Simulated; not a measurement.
How long does MP2 take for GaNHClF?

GaNHClF has 5 atoms, and is taken here as neutral and with spin multiplicity 2. A run at the MP2/def2-SVP level (83 basis functions) needed 2.8 s, on 1 thread of an Arm Neoverse V2.

Neighbour distances: Ga–Cl 2.12 Å, Ga–F 1.74 Å, Ga–N 1.85 Å, N–H 1.03 Å. Single points, run with an electronic-structure code. Settings: def2-SVP (83 functions); unrestricted. Each one ran with 1 thread of an Arm Neoverse V2.

Method  Energy (hartree)  Correlation energy (hartree)  Wall time  Notes
PBE     −2539.13121       –                             3.9 s
HF      −2536.76850       –                             3.6 s
B3LYP   −2539.83148       –                             5.4 s
MP2     −2537.42344       −0.65494                      2.8 s      16 frozen orbitals

No ratio to PBE is drawn for B3LYP or MP2, because of different settings or searches for a lower state.

The MP2 run was launched with:
    dft run in.yaml --threads 1 --pin off --max-ram 3480MiB --events-out events.jsonl --progress --plain --runs-dir runs

Times are wall-clock times, each measured once on a shared host, where other jobs can slow it. The times of the program are those of a development build of December 2026. Unless noted, its times include a search for a lower state from other starts. The results hold for the settings shown, and need not be converged.
